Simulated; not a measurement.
CH3BF2Se at 2 levels of theory: results, times and hardware

CH3BF2Se (SMILES C[Se]B(F)F) has 8 atoms, and is taken here as neutral and with spin multiplicity 3, which need not be its ground state. A run at the PBE0/def2-TZVPD level (238 basis functions) took 80 s, on 2 threads of an Arm Neoverse V2. Every run below took under five minutes.

Neighbour distances: C–Se 1.95 Å, B–Se 1.93 Å, B–F 1.32 Å, C–H 1.10 Å. Single point, run with an electronic-structure code. Settings: def2-TZVPD (238 functions); unrestricted. PBE0 took 80 s on 2 threads of an Arm Neoverse V2. Result: energy −2665.51767 hartree.

Another geometry was used too. Neighbour distances: C–Se 1.95 Å, B–Se 1.93 Å, B–F 1.32 Å, C–H 1.09 Å. Single point, run with an electronic-structure code. Settings: x2c-TZVPPall (214 functions); unrestricted. RPBE took 10 s on 4 threads of an Arm Neoverse V1. Result: energy −2694.49462 hartree.

The PBE0/def2-TZVPD run was launched with:
    dft run input.yaml --threads 2 --pin off --max-ram 5220MiB --events-out events.jsonl --progress --plain --runs-dir runs

Times are wall-clock times, each measured once on a shared host, where other jobs can slow it. The times of the program are those of a development build of December 2026. Unless noted, its times include a search for a lower state from other starts. Results belong to these settings; their convergence is not shown here.
